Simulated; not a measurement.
# Timings for Si2H4O4F4: PBE, CCSD(T) and more

Si2H4O4F4 has 14 atoms, and is taken here as neutral and with spin multiplicity 1. A run at the CCSD(T)/def2-TZVPP level needed 17 s, on one NVIDIA H100 GPU and 4 threads of an AMD EPYC 7R13 (Zen 3).

Neighbour distances: Si–F 1.61 to 1.62 Å, Si–O 1.63 to 2.04 Å, O–H 0.96 to 0.97 Å. Single points, computed with an electronic-structure code. Settings: def2-TZVPP. Each run used one NVIDIA H100 GPU and 4 threads of an AMD EPYC 7R13 (Zen 3).

| Method | Energy (hartree) | Dipole (D) | Wall time | Notes |
| --- | --- | --- | --- | --- |
| LDA | −1275.54194 | 3.91 | 1.4 s | also forces |
| PBE-D4 | −1281.52345 | 3.90 | 1.7 s | also forces |
| B97M-V | −1282.12922 | 3.94 | 3.2 s | also forces |
| r²SCAN-D4 | −1282.16894 | 3.96 | 2.3 s | also forces |
| B3LYP-D4 | −1282.56815 | 3.95 | 2.4 s | also forces |
| PBE0-D4 | −1281.57629 | 3.98 | 2.3 s | also forces |
| ωB97M-V | −1282.31505 | 3.95 | 3.2 s | also forces |
| B2PLYP | −1281.88916 | – | 2.6 s |  |
| MP2 | −1280.46074 | – | 1.4 s |  |
| CCSD(T) | −1280.54081 | – | 17 s |  |

No ratio to PBE-D4 is drawn for the higher levels, because of different settings or a GPU on a shared host.

Each time is the wall time of a single run on a shared host, where other jobs can slow it. Other jobs may have used the GPU too. The times of the program are those of a development build of December 2026. Unless noted, its times include a search for a lower state from other starts. Results belong to these settings; their convergence is not shown here.
